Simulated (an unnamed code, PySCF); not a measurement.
# How long does CCSD(T) take for C3H6ClIn?

C3H6ClIn (SMILES C=[CH][In]([CH3])[Cl]) has 11 atoms, and is taken here as neutral and with spin multiplicity 1. A run at the CCSD(T)/def2-TZVPP level (269 basis functions) took 85 s in the unnamed code, on 4 threads of an AMD EPYC 9R45 (Zen 5).

Neighbour distances: In–Cl 2.37 Å, In–C 2.12 to 2.13 Å, C–C 1.33 Å, C–H 1.09 Å. Single points, computed with the unnamed code. Settings: core potential. Each run used 4 threads of an AMD EPYC 9R45 (Zen 5).

| Method | Basis | Energy (hartree) | Correlation energy (hartree) | HOMO–LUMO gap (eV) | Dipole (D) | Wall time | Notes |
| --- | --- | --- | --- | --- | --- | --- | --- |
| LDA | def2-TZVPP (269 functions) | −765.41588 | – | 4.01 | – | 0.70 s |  |
| revPBE-D4 | def2-TZVPP (269 functions) | −768.29874 | – | 4.17 | – | 1.0 s |  |
| B97M-V | def2-TZVPP (269 functions) | −768.23182 | – | 4.53 | – | 3.3 s |  |
| r²SCAN-D4 | def2-TZVPP (269 functions) | −768.31405 | – | 4.57 | 3.56 | 1.9 s | also forces |
| HSE06-D4 | def2-TZVPP (269 functions) | −768.03592 | – | 5.38 | – | 1.6 s |  |
| PBE0-D4 | def2-TZVPP (269 functions) | −768.05267 | – | 6.14 | – | 1.5 s |  |
| r²SCANh-D4 | def2-TZVPP (269 functions) | −768.29419 | – | 5.32 | – | 2.1 s |  |
| B2PLYP | def2-TZVPP (269 functions) | −767.89096 | – | – | – | 2.9 s | 12 frozen orbitals |
| MP2 | def2-QZVPP (503 functions) | −767.12814 | −1.21790 | – | – | 9.0 s | 12 frozen orbitals |
| RPA@PBE | def2-TZVPP (269 functions) | −767.38360 | −1.55403 | – | – | 2.6 s | 12 frozen orbitals |
| CCSD(T) | def2-TZVPP (269 functions) | −766.94976 | −1.05893 | – | – | 85 s | 12 frozen orbitals |

With matching settings and hardware, B2PLYP/def2-TZVPP took about 2.9 times as long as revPBE-D4/def2-TZVPP, RPA@PBE/def2-TZVPP about 2.6 times and CCSD(T)/def2-TZVPP about 85 times. No ratio to revPBE-D4/def2-TZVPP is drawn for r²SCAN-D4/def2-TZVPP or MP2/def2-QZVPP, since the runs differ in settings.

Another geometry was used too. Neighbour distances: In–Cl 2.32 Å, In–C 2.23 to 2.25 Å, C–C 1.32 Å, C–H 1.08 to 1.09 Å. Single points with forces, computed with PySCF 2.14.0. Settings: core potential. Each one ran with 1 thread of an AMD EPYC 9R45 (Zen 5).

| Method | Basis | Energy (hartree) | HOMO–LUMO gap (eV) | Dipole (D) |
| --- | --- | --- | --- | --- |
| TPSS | def2-SVPD (167 functions) | −768.02619 | 4.27 | 3.08 |
| HF | def2-SVP (116 functions) | −765.59015 | 11.38 | 3.02 |
| PBE0 | def2-SVP (116 functions) | −767.74048 | 5.96 | 2.83 |

The CCSD(T)/def2-TZVPP run was launched with `dft run in.yaml --threads 4 --pin off --events-out ev --progress --plain --max-ram 10444MiB`.

Each time is the wall time of a single run on a host shared with other jobs, which makes it rough. The times of the unnamed code are those of a development build of December 2026. Unless noted, its times include a search for a lower state from other starts. Results belong to these settings; their convergence is not shown here.
